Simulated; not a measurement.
# Timings for Au5H8: PBE, RPA@PBE and more

Au5H8 has 13 atoms, and is taken here with a charge of −1 and with spin multiplicity 1. A run at the RPA@PBE/def2-TZVPD level (287 basis functions) took 26 s, on 4 threads of an Arm Neoverse V2, building on an earlier run.

Neighbour distances: Au–Au 2.66 to 2.96 Å, Au–H 1.60 to 1.91 Å. Single points, run with an electronic-structure code. Settings: def2-TZVPD (287 functions); no search from other starts; core potential; started from an earlier run. Hardware for each run: 4 threads of an Arm Neoverse V2.

| Method | Energy (hartree) | Correlation energy (hartree) | HOMO–LUMO gap (eV) | Wall time | Notes |
| --- | --- | --- | --- | --- | --- |
| BLYP-D4 | −683.58489 | – | 2.17 | 8.0 s |  |
| PBE-D4 | −683.88572 | – | 2.22 | 7.5 s | also forces |
| r²SCAN-D4 | −683.98081 | – | 2.38 | 14 s |  |
| PBE0-D4 | −683.63710 | – | 3.49 | 18 s |  |
| r²SCANh-D4 | −683.84809 | – | 2.88 | 20 s |  |
| ωB97X-V | −683.46301 | – | 6.89 | 31 s |  |
| MP2 | −681.09421 | −2.48783 | – | 15 s | no frozen orbitals |
| RPA@PBE | −681.66825 | −3.19338 | – | 26 s | no frozen orbitals |

No ratio to PBE-D4 is drawn for the higher levels, since the runs differ in settings.

The RPA@PBE run was launched with `dft run in.yaml --threads 4 --pin off --events-out ev --progress --plain --max-ram 4787MiB`.

Times are wall-clock times, each measured once on a host shared with other jobs, which makes it rough. The times of the program are those of a development build of December 2026. The results hold for the settings shown, and need not be converged.
